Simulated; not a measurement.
# What r²SCAN and CCSD(T) cost for GaPNH5

GaPNH5 (SMILES [NH2][GaH][PH2]) has 8 atoms, and is taken here as neutral and with spin multiplicity 1. A run at the CCSD(T)/def2-TZVP level (146 basis functions) took 26 s, on 2 threads of an Arm Neoverse V1. Every run below took under a minute.

Neighbour distances include: Ga–P 2.32 Å, Ga–N 1.81 Å, Ga–H 1.56 Å, P–H 1.43 Å. Single points, run with an electronic-structure code. Each one ran with 2 threads of an Arm Neoverse V1.

| Method | Basis | Energy (hartree) | Correlation energy (hartree) | HOMO–LUMO gap (eV) | Dipole (D) | Wall time | Notes |
| --- | --- | --- | --- | --- | --- | --- | --- |
| PBE0 | def2-TZVPD (179 functions) | −2323.57633 | – | 6.42 | 1.30 | 5.7 s | also forces |
| CCSD(T) | def2-TZVP (146 functions) | −2322.05275 | −0.64712 | – | – | 26 s | 15 frozen orbitals |

No ratio is drawn from the two times, since the runs differ in settings.

Another geometry was used too. Neighbour distances include: Ga–P 2.33 Å, Ga–N 1.82 Å, Ga–H 1.58 Å, P–H 1.40 Å. Single point, computed with an electronic-structure code. Settings: def2-SVP (89 functions); no search from other starts. r²SCAN-D4 took 1.8 s on 2 threads of an Arm Neoverse V1. Result: energy −2323.52440 hartree.

The CCSD(T)/def2-TZVP run was launched with `dft run input.yaml --threads 2 --pin off --max-ram 4350MiB --events-out events.jsonl --progress --plain --runs-dir runs`.

Each time is the wall time of a single run on a host shared with other jobs, which makes it rough. The program was a development build of December 2026, and later builds may differ in speed. Unless noted, its times include a search for a lower state from other starts. Results belong to these settings; their convergence is not shown here.
